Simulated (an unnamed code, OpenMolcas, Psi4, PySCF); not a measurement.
# How long does CCSD(T) take for TiH4O4?

TiH4O4 has 9 atoms, and is taken here as neutral and with spin multiplicity 1. A run at the CCSD(T)/def2-TZVPP level (244 basis functions) took 3.1 s in the unnamed code, on one NVIDIA H100 GPU and 4 threads of an AMD EPYC 7R13 (Zen 3).

Neighbour distances: Ti–O 1.80 Å, O–H 0.96 Å. The geometry need not be a minimum. Single points, run with the unnamed code.

| Method | Basis | Energy (hartree) | Correlation energy (hartree) | HOMO–LUMO gap (eV) | Wall time | Hardware | Notes |
| --- | --- | --- | --- | --- | --- | --- | --- |
| LDA | def2-TZVPP (244 functions) | −1148.97349 | – | – | 1.2 s | 4 threads, AMD EPYC 7R13 (Zen 3) |  |
| PBE-D4 | def2-TZVPP (244 functions) | −1152.62843 | – | – | 1.7 s | 4 threads, AMD EPYC 7R13 (Zen 3) |  |
| B97M-V | def2-TZVPP (244 functions) | −1152.83589 | – | – | 7.5 s | 4 threads, AMD EPYC 7R13 (Zen 3) |  |
| r²SCAN-D4 | def2-TZVPP (244 functions) | −1152.98198 | – | – | 3.2 s | 4 threads, AMD EPYC 7R13 (Zen 3) |  |
| B3LYP-D4 | def2-TZVPP (244 functions) | −1153.17401 | – | – | 2.8 s | 4 threads, AMD EPYC 7R13 (Zen 3) |  |
| PBE0-D4 | def2-TZVPP (244 functions) | −1152.61864 | – | 7.44 | 3.4 s | 4 threads, AMD EPYC 7R13 (Zen 3) |  |
| ωB97M-V | def2-TZVPP (244 functions) | −1152.98513 | – | – | 7.5 s | 4 threads, AMD EPYC 7R13 (Zen 3) |  |
| PBE-QIDH | def2-TZVPP (244 functions) | −1152.45803 | – | – | 6.5 s | 4 threads, AMD EPYC 7R13 (Zen 3) | 9 frozen orbitals |
| MP2 | def2-QZVPP (441 functions) | −1152.08820 | −1.52135 | – | 2.5 s | 1 × NVIDIA H100 + 4 threads, AMD EPYC 7R13 (Zen 3) | 9 frozen orbitals |
| RPA@PBE | def2-TZVPP (244 functions) | −1152.55710 | −2.14094 | – | 6.0 s | 4 threads, AMD EPYC 7R13 (Zen 3) | 9 frozen orbitals |
| CCSD(T) | def2-TZVPP (244 functions) | −1152.00758 | −1.47008 | – | 3.1 s | 1 × NVIDIA H100 + 4 threads, AMD EPYC 7R13 (Zen 3) | 9 frozen orbitals |

No ratio to PBE-D4/def2-TZVPP is drawn for the higher levels, because of different hardware or settings or possibly different loads on the hosts.

Neighbour distances: Ti–O 1.80 Å, O–H 0.96 Å. Single points, computed with Psi4 1.11. Settings: def2-SVP (107 functions).

| Method | Energy (hartree) | Correlation energy (hartree) | HOMO–LUMO gap (eV) | Hardware | Notes |
| --- | --- | --- | --- | --- | --- |
| PBE | −1152.12281 | – | 5.08 | 1 thread, Intel Xeon 6975P-C (Granite Rapids) | also forces |
| TPSS | −1152.71979 | – | 5.22 | 1 thread, Intel Xeon 6975P-C (Granite Rapids) | also forces |
| HF | −1150.02325 | – | 14.85 | 1 thread, Intel Xeon at 2.5 GHz (Skylake/Cascade Lake) | also forces |
| HSE06 | −1152.16655 | – | 6.91 | 1 thread, Intel Xeon Platinum 8375C (Ice Lake) |  |
| DSD-PBEP86 | −1151.62027 | – | – | 1 thread, AMD EPYC 7R43 (Zen 3) | 9 frozen orbitals; density fitting for correlation |
| MP2 | −1151.09708 | −1.07383 | – | 1 thread, Intel Xeon at 2.5 GHz (Skylake/Cascade Lake) | 9 frozen orbitals |
| MP3 | −1151.07802 | −1.05477 | – | 1 thread, AMD EPYC 7R43 (Zen 3) | 9 frozen orbitals |
| CCSD | −1151.10320 | −1.07995 | – | 1 thread, Intel Xeon Platinum 8375C (Ice Lake) | 9 frozen orbitals |

No ratio to PBE is drawn for the higher levels, since the runs differ in hardware or settings. MP2 gives 99 % of the correlation energy of CCSD.

The geometry is the same as just above. Single points, computed with PySCF 2.14.0.

| Method | Basis | Energy (hartree) | Correlation energy (hartree) | HOMO–LUMO gap (eV) | Hardware | Notes |
| --- | --- | --- | --- | --- | --- | --- |
| PBE | def2-SVP (107 functions) | −1152.12281 | – | 5.08 | 1 thread, Intel Xeon at 2.5 GHz (Skylake/Cascade Lake) |  |
| TPSS | def2-SVP (107 functions) | −1152.71979 | – | 5.22 | 1 thread, Intel Xeon at 2.5 GHz (Skylake/Cascade Lake) |  |
| HF | def2-SVP (107 functions) | −1150.02325 | – | 14.85 | 1 thread, Arm Neoverse V2 | also forces |
| ωB97M-V | def2-SVP (107 functions) | −1152.47992 | – | 11.79 | 1 thread, Arm Neoverse V2 |  |
| B2PLYP | def2-SVP (107 functions) | −1152.17958 | – | – | 1 thread, Arm Neoverse V2 | 9 frozen orbitals |
| MP2 | 3-21G (71 functions) | −1145.32547 | −0.71926 | – | 1 thread, Arm Neoverse V2 | 9 frozen orbitals; also forces |
| CCSD(T) | def2-SVP (107 functions) | −1151.14337 | −1.12012 | – | 1 thread, Intel Xeon at 2.5 GHz (Skylake/Cascade Lake) | 9 frozen orbitals |

The geometry is the same as just above. Single points, run with OpenMolcas 26.06. Settings: def2-SVP (107 functions). Each one ran with 1 thread of an Intel Xeon Platinum 8259CL (Cascade Lake).

| Method | Energy (hartree) | Correlation energy (hartree) | HOMO–LUMO gap (eV) | Notes |
| --- | --- | --- | --- | --- |
| PBE | −1152.12280 | – | 5.08 | also forces |
| r²SCAN | −1152.48445 | – | 5.53 | also forces |
| HF | −1150.02325 | – | 14.85 | also forces |
| PBE0 | −1152.11649 | – | 7.72 | also forces |
| MP2 | −1151.09708 | −1.07383 | – | 9 frozen orbitals |

The CCSD(T)/def2-TZVPP run was launched with `dft run in.yaml --threads 4 --pin off --events-out ev --progress --plain --max-ram 46080MiB --backend cuda --devices 0, --max-vram 37GiB`.

Each time is the wall time of a single run on a shared host, where other jobs can slow it. Other jobs may have used the GPU too. The unnamed code was a development build of December 2026, and later builds may differ in speed. Unless noted, its times include a search for a lower state from other starts. Results belong to these settings; their convergence is not shown here.
